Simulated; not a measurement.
# How long does r²SCAN take for CHCl2FSi?

CHCl2FSi (SMILES FC(Cl)[Si]Cl) has 6 atoms, and is taken here as neutral and with spin multiplicity 1. A run at the r²SCAN-D4/def2-SVP level (87 basis functions) finished in 1.4 s, on 1 thread of an Intel Xeon 6975P-C (Granite Rapids). Every run below took under ten seconds.

Neighbour distances include: Si–Cl 2.03 Å, C–Cl 1.80 Å, Si–C 1.98 Å, C–F 1.37 Å. Single points, run with an electronic-structure code. Each run used 1 thread of an Intel Xeon 6975P-C (Granite Rapids).

| Method | Basis | Energy (hartree) | HOMO–LUMO gap (eV) | Wall time | Notes |
| --- | --- | --- | --- | --- | --- |
| r²SCAN-D4 | def2-SVP (87 functions) | −1347.79368 | 2.40 | 1.4 s | no search from other starts |
| HF | STO-3G (38 functions) | −1330.80094 | – | 0.18 s |  |

No ratio is drawn from the two times, since the runs differ in settings.

The r²SCAN-D4/def2-SVP run was launched with `dft run input.yaml --threads 1 --pin off --max-ram 2610MiB --events-out events.jsonl --progress --plain --runs-dir runs`.

Times are wall-clock times, each measured once on a shared host, where other jobs can slow it. The program was a development build of December 2026, and later builds may differ in speed. Unless noted, its times include a search for a lower state from other starts. Results belong to these settings; their convergence is not shown here.
